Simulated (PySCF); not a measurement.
# The cost of calculations on C5H11OP

C5H11OP (SMILES O=[PH]1CCCCC1) has 18 atoms, and is taken here as neutral and with spin multiplicity 1. An NMR calculation at the PBE0/pcSseg-1 level (181 basis functions) needed 32 s in PySCF, on 1 thread of an Arm Neoverse V1. Every run below took under a minute.

Neighbour distances include: P–O 1.46 Å, C–P 1.82 to 1.83 Å, C–C 1.52 to 1.53 Å, P–H 1.40 Å. NMR calculations with field gradients, computed with PySCF 2.14.0 (with in-house routines). Settings: density fitting. Each run used 1 thread of an Arm Neoverse V1.

| Method | Basis | Mean C shielding (ppm) | Mean H shielding (ppm) | HOMO–LUMO gap (eV) | Wall time | Notes |
| --- | --- | --- | --- | --- | --- | --- |
| CAM-B3LYP | 6-31G* (124 functions) | 168.4 | 30.24 | 11.62 | 20 s | continuum solvent, chloroform |
| PBE0 | pcSseg-1 (181 functions) | 156.6 | 29.56 | 8.30 | 32 s | also fields on a grid |

No cost ratio is given, since the runs differ in settings.

Each time is the wall time of a single run on a host shared with other jobs, which makes it rough. The results hold for the settings shown, and need not be converged.
